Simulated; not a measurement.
# InSi20H32: results and run times by method

InSi20H32 has 53 atoms, and is taken here with a charge of +1 and with spin multiplicity 1. A run at the PBE-QIDH/def2-SVP level (546 basis functions) needed 18 s, on one NVIDIA H100 GPU and 2 threads of an AMD EPYC 7R13 (Zen 3), building on an earlier run. Every run below took under a minute.

Neighbour distances: In–Si 2.57 to 2.65 Å, Si–Si 2.35 to 2.37 Å, Si–H 1.50 to 1.52 Å. Single points, run with an electronic-structure code. Settings: def2-SVP (546 functions); no search from other starts; density fitting; core potential. Each run used one NVIDIA H100 GPU and 2 threads of an AMD EPYC 7R13 (Zen 3).
- PBE-D4 (started from an earlier run): 13 s; energy −5994.38812 hartree, HOMO–LUMO gap 0.25 eV
- PBE0-D4: 13 s; energy −5994.97486 hartree, HOMO–LUMO gap 1.39 eV
- PBE-QIDH (104 frozen orbitals; started from an earlier run): 18 s; energy −5992.67956 hartree

No ratio to PBE-D4 is drawn for PBE0-D4 or PBE-QIDH, because of different settings or a start from an earlier run.

The PBE-QIDH run was launched with `dft run in.yaml --threads 2 --pin off --events-out ev --progress --plain --max-ram 32768MiB --backend cuda --devices 0, --max-vram 18GiB`.

Times are wall-clock times, each measured once on a host shared with other jobs, which makes it rough. Other jobs may have used the GPU too. The program was a development build of December 2026, and later builds may differ in speed. The results hold for the settings shown, and need not be converged.
